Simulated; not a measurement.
# What r²SCAN and CCSD(T) cost for CH4FInO

CH4FInO (SMILES C[O][InH][F]) has 8 atoms, and is taken here as neutral and with spin multiplicity 1. A run at the CCSD(T)/def2-SVP level (88 basis functions) needed 12 s, on 1 thread of an Arm Neoverse V2.

Neighbour distances include: In–F 1.97 Å, In–O 1.98 Å, C–O 1.40 Å, In–H 1.69 Å. Single points, run with an electronic-structure code. Settings: core potential. Each run used 1 thread of an Arm Neoverse V2.

| Method | Basis | Energy (hartree) | Correlation energy (hartree) | Wall time | Notes |
| --- | --- | --- | --- | --- | --- |
| MP2 | def2-TZVPP (199 functions) | −404.77412 | −0.95477 | 6.6 s | 7 frozen orbitals |
| CCSD(T) | def2-SVP (88 functions) | −404.19299 | −0.65093 | 12 s | 7 frozen orbitals |

No cost ratio is given, since the runs differ in settings.

Neighbour distances at the start include: In–F 1.97 Å, In–O 1.97 Å, C–O 1.41 Å, In–H 1.69 Å. Geometry optimisation, run with an electronic-structure code. Settings: def2-SVP (88 functions); core potential. B3LYP took 49 s on 1 thread of an Intel Xeon at 2.7 GHz. Result: energy −405.61483 hartree, dipole 3.66 D.

Another geometry was used too. Neighbour distances include: In–F 1.97 Å, In–O 1.98 Å, C–O 1.41 Å, In–H 1.69 Å. Single point, computed with an electronic-structure code. Settings: def2-SVP (88 functions); no search from other starts; core potential. r²SCAN-D4 took 2.1 s on 1 thread of an Arm Neoverse V2. Result: energy −405.51503 hartree.

The CCSD(T)/def2-SVP run was launched with `dft run input.yaml --threads 1 --pin off --max-ram 2610MiB --events-out events.jsonl --progress --plain --runs-dir runs`.

Each time is the wall time of a single run on a host shared with other jobs, which makes it rough. The times of the program are those of a development build of December 2026. Unless noted, its times include a search for a lower state from other starts. Results belong to these settings; their convergence is not shown here.
